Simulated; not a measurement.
# The cost of calculations on LiSr2AlSi2

The system is a periodic cell of composition LiSr2AlSi2. A relaxation of cell and atoms at the r²SCAN level (24 atoms, 4×4×6 k mesh) took 2.8 min, on 8 threads of an Arm Neoverse V2. Every run below took under five minutes.

Starting cell: 24 atoms, space group Cmce, edges of 9.602, 9.602 and 6.277 Å, angles of 90°, 90° and 98.5°, 23.85 Å³ per atom. Relaxations of cell and atoms, computed with an electronic-structure code. Settings: a 4×4×6 k mesh; no spin polarisation. Hardware for each run: 8 threads of an Arm Neoverse V2.

| Method | Basis | Relaxed volume (Å³/atom) | Gap (eV) | Wall time |
| --- | --- | --- | --- | --- |
| PBE-D3(BJ) | PAW, 420 eV | 22.81 | none | 82 s |
| PBEsol | PAW, 420 eV | 23.09 | none | 80 s |
| r²SCAN | PAW, 500 eV | 23.82 | none | 2.8 min |

No ratio to PBE-D3(BJ) is drawn for r²SCAN, since the runs differ in settings.

The r²SCAN run was launched with `dft run input.yaml --threads 8 --pin off --max-ram 22528MiB --backend cpu --events-out ev --progress --plain --runs-dir out`.

Times are wall-clock times, each measured once on a host shared with other jobs, which makes it rough. The program was a development build of December 2026, and later builds may differ in speed. Results belong to these settings; their convergence is not shown here.
